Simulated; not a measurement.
# The cost of calculations on Si2Te4

Si2Te4 has 6 atoms, and is taken here as neutral and with spin multiplicity 1. A run at the PBE0-D4/def2-TZVPD level (322 basis functions) finished in 17 s, on 4 threads of an Intel Xeon Platinum 8175M (Skylake).

Neighbour distances: Te–Te 2.79 Å, Si–Te 2.59 to 2.63 Å. Single points, run with an electronic-structure code. Settings: def2-TZVPD (322 functions); no search from other starts; core potential. Hardware for each run: 4 threads of an Intel Xeon Platinum 8175M (Skylake).
- PBE-D4 (started from an earlier run): 8.5 s; energy −1650.96257 hartree, HOMO–LUMO gap 0.06 eV
- PBE0-D4: 17 s; energy −1651.06446 hartree, HOMO–LUMO gap 1.44 eV

No ratio is drawn from the two times, since the runs differ in settings.

The PBE0-D4 run was launched with `dft run in.yaml --threads 4 --pin off --events-out ev --progress --plain --max-ram 4787MiB`.

Each time is the wall time of a single run on a host shared with other jobs, which makes it rough. The times of the program are those of a development build of December 2026. The results hold for the settings shown, and need not be converged.
